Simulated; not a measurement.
# What PBE and PBE0 cost for Ge3Cl

Ge3Cl has 4 atoms, and is taken here with a charge of −1 and with spin multiplicity 3, which need not be its ground state. A run at the PBE0-D4/def2-TZVPD level (208 basis functions) took 10 s, on 4 threads of an Arm Neoverse V2.

Neighbour distances: Ge–Ge 2.41 to 2.68 Å, Ge–Cl 2.47 to 2.48 Å. Single points, computed with an electronic-structure code. Settings: def2-TZVPD (208 functions); unrestricted; no search from other starts. Each run used 4 threads of an Arm Neoverse V2.

| Method | Energy (hartree) | Wall time | Notes |
| --- | --- | --- | --- |
| PBE-D4 | −6690.19409 | 4.1 s | started from an earlier run |
| r²SCAN-D4 | −6691.24869 | 11 s | started from an earlier run |
| PBE0-D4 | −6690.37219 | 10 s |  |

No ratio to PBE-D4 is drawn for r²SCAN-D4 or PBE0-D4, because of different settings or a start from an earlier run. The highest filled level lies above zero in at least one run, where the extra charge is then held only by the finite basis.

The PBE0-D4 run was launched with `dft run in.yaml --threads 4 --pin off --events-out ev --progress --plain --max-ram 4787MiB`.

Times are wall-clock times, each measured once on a shared host, where other jobs can slow it. The times of the program are those of a development build of December 2026. Results belong to these settings; their convergence is not shown here.
